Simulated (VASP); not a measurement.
# What PBE and r²SCAN cost for KH2Cl3

The system is a periodic cell of composition KH2Cl3. A run at the r²SCAN level (6 atoms, 4×4×6 k mesh) took 8.9 min in VASP, with 1 MPI rank on an Intel Xeon. Every run below took under ten minutes.

Cell: 6 atoms, edges of 6.538, 6.538 and 5.624 Å, angles of 115.2°, 115.2° and 57.2°, 29.47 Å³ per atom. Single points with forces and stress, run with VASP 6.6.1. Settings: a 4×4×6 k mesh; no spin polarisation. Each one ran with 1 MPI rank on an Intel Xeon.

| Method | Basis | Gap (eV) | Pressure (GPa) | Largest force (eV/Å) | Wall time |
| --- | --- | --- | --- | --- | --- |
| PBE | PAW (Cl, H, K_sv), 500 eV | 5.14 | −0.1 | 0.076 | 1.8 min |
| r²SCAN | PAW (Cl, H, K_sv), 550 eV | 5.83 | −0.7 | 0.274 | 8.9 min |

No ratio is drawn from the two times, since the runs differ in settings. The time of r²SCAN includes a first step with PBE, which took 2.3 min.

Each step of the r²SCAN run was launched with `mpirun -np 1 vasp_std > vasp.out`.

Each time is the wall time of a single run on a host shared with other jobs, which makes it rough. Gaps are read on the k mesh, which can miss the band edges. The results hold for the settings shown, and need not be converged.
